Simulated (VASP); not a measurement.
# What PBE and r²SCAN cost for NbCr3

The system is a crystal of composition NbCr3. A run at the r²SCAN level (4 atoms, 7×7×7 k mesh) finished in 4.2 min in VASP, with 1 MPI rank on an Intel Xeon. Every run below took under five minutes.

Cell: 4 atoms, space group Fm-3m, edges of 4.217 Å, angles of 60°, 13.26 Å³ per atom. Single points with populations, run with VASP 6.6.1. Settings: spin-polarised.
- PBE (plane waves to 500 eV with PAW (Cr_pv, Nb_sv); 4×4×4 mesh): 42 s with 1 MPI rank on an AMD EPYC 9R14 (Zen 4); no gap, pressure 0.9 GPa, net moment 0.59 μB
- PBEsol (plane waves to 500 eV with PAW (Cr_pv, Nb_sv); 4×4×4 mesh): 43 s with 1 MPI rank on an AMD EPYC 9R14 (Zen 4); no gap, pressure −7.8 GPa, net moment 0.54 μB
- r²SCAN (plane waves to 550 eV with PAW (Cr_pv, Nb_sv); 7×7×7 mesh; total moment held): 4.2 min with 1 MPI rank on an Intel Xeon; pressure 44.4 GPa, net moment 10.80 μB

No ratio to PBE is drawn for r²SCAN, since the runs differ in hardware and settings. The time of r²SCAN includes a first step with PBE, which took 66 s.

Each step of the r²SCAN run was launched with `mpirun -np 1 vasp_std > vasp.out`.

Each time is the wall time of a single run on a shared host, where other jobs can slow it. The 4×4×4 mesh is coarse, and a denser one would cost more. Results belong to these settings; their convergence is not shown here.
